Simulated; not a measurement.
# How long does PBE0 take for Sr4Te3?

Sr4Te3 has 7 atoms, and is taken here as neutral and with spin multiplicity 3, which need not be its ground state. A run at the PBE0-D4/def2-TZVP level (282 basis functions) needed 44 s, on 4 threads of an Arm Neoverse V1. Every run below took under five minutes.

Neighbour distances: Sr–Te 3.03 to 3.05 Å, Sr–Sr 4.16 to 4.78 Å. Single points, run with an electronic-structure code. Settings: def2-TZVP (282 functions); unrestricted; no search from other starts; core potential. Each run used 4 threads of an Arm Neoverse V1.

| Method | Energy (hartree) | Wall time | Notes |
| --- | --- | --- | --- |
| PBE-D4 | −927.19279 | 34 s | started from an earlier run |
| r²SCAN-D4 | −927.59052 | 79 s | started from an earlier run |
| PBE0-D4 | −927.23193 | 44 s |  |

No ratio to PBE-D4 is drawn for r²SCAN-D4 or PBE0-D4, because of different settings or a start from an earlier run.

The PBE0-D4 run was launched with `dft run in.yaml --threads 4 --pin off --events-out ev --progress --plain --max-ram 4787MiB`.

Times are wall-clock times, each measured once on a shared host, where other jobs can slow it. The times of the program are those of a development build of December 2026. Results belong to these settings; their convergence is not shown here.
